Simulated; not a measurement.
# CuSiNH5 at 6 levels of theory: results, times and hardware

CuSiNH5 has 8 atoms, and is taken here with a charge of +1 and with spin multiplicity 1. A run at the CCSD(T)/def2-TZVPPD level (237 basis functions) needed 63 s, on 4 threads of an Arm Neoverse V2. Every run below took under five minutes.

Neighbour distances include: Cu–Si 2.96 Å, Cu–N 1.76 Å, Si–N 1.83 Å, Si–H 1.48 Å. Single points, computed with an electronic-structure code. Settings: def2-TZVPPD (237 functions). Hardware for each run: 4 threads of an Arm Neoverse V2.
- PBE-D4: 1.9 s; energy −1987.11805 hartree
- r²SCAN-D4: 3.8 s; energy −1987.51013 hartree
- B3LYP-D4: 2.7 s; energy −1987.66880 hartree
- PBE0-D4: 2.5 s; energy −1987.15506 hartree, HOMO–LUMO gap 5.63 eV
- ωB97M-V: 8.0 s; energy −1987.44312 hartree
- CCSD(T) (15 frozen orbitals): 63 s; energy −1985.91350 hartree, correlation energy −0.83877 hartree

With matching settings and hardware, r²SCAN-D4 took about 1.9 times as long as PBE-D4, ωB97M-V about 4.1 times and CCSD(T) about 32 times.

The CCSD(T) run was launched with `dft run in.yaml --threads 4 --pin off --events-out ev --progress --plain --max-ram 9574MiB`.

Times are wall-clock times, each measured once on a shared host, where other jobs can slow it. The times of the program are those of a development build of December 2026. Unless noted, its times include a search for a lower state from other starts. The results hold for the settings shown, and need not be converged.
